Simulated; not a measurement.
# Timings for C2H7GeN: PBE, CCSD(T) and more

C2H7GeN (SMILES CN=[CH][GeH3]) has 11 atoms, and is taken here as neutral and with spin multiplicity 1. A run at the CCSD(T)/def2-TZVPP level (239 basis functions) took 2.7 min, on 4 threads of an Arm Neoverse V1. Every run below took under five minutes.

Neighbour distances: Ge–C 1.99 Å, C–N 1.26 to 1.44 Å, Ge–H 1.54 Å, C–H 1.09 to 1.10 Å. Single points, run with an electronic-structure code. Each one ran with 4 threads of an Arm Neoverse V1.

| Method | Basis | Energy (hartree) | Correlation energy (hartree) | HOMO–LUMO gap (eV) | Dipole (D) | Wall time | Notes |
| --- | --- | --- | --- | --- | --- | --- | --- |
| PBE-D4 | def2-TZVPP (239 functions) | −2211.69759 | – | 3.72 | 0.89 | 2.3 s | also forces |
| r²SCAN-D4 | def2-TZVPP (239 functions) | −2212.09590 | – | 4.17 | 0.94 | 4.8 s | also forces |
| B3LYP-D4 | def2-TZVPP (239 functions) | −2212.25303 | – | 5.65 | 1.01 | 4.4 s | also forces |
| PBE0-D4 | def2-TZVPP (239 functions) | −2211.76423 | – | 6.10 | – | 2.8 s |  |
| ωB97X-V | def2-TZVPP (239 functions) | −2211.95389 | – | 10.70 | – | 7.5 s |  |
| B2PLYP | def2-TZVPP (239 functions) | −2211.69612 | – | – | – | 5.5 s | 12 frozen orbitals |
| MP2 | def2-QZVPP (470 functions) | −2210.78369 | −1.10264 | – | – | 32 s | 12 frozen orbitals |
| CCSD(T) | def2-TZVPP (239 functions) | −2210.50671 | −0.87404 | – | – | 2.7 min | 12 frozen orbitals |

On like hardware and at like settings, r²SCAN-D4/def2-TZVPP took about 2.1 times as long as PBE-D4/def2-TZVPP, and B3LYP-D4/def2-TZVPP about 1.9 times. No ratio to PBE-D4/def2-TZVPP is drawn for the other higher levels, since the runs differ in settings.

The CCSD(T)/def2-TZVPP run was launched with `dft run in.yaml --threads 4 --pin off --events-out ev --progress --plain --max-ram 10444MiB`.

Each time is the wall time of a single run on a shared host, where other jobs can slow it. The program was a development build of December 2026, and later builds may differ in speed. Unless noted, its times include a search for a lower state from other starts. The results hold for the settings shown, and need not be converged.
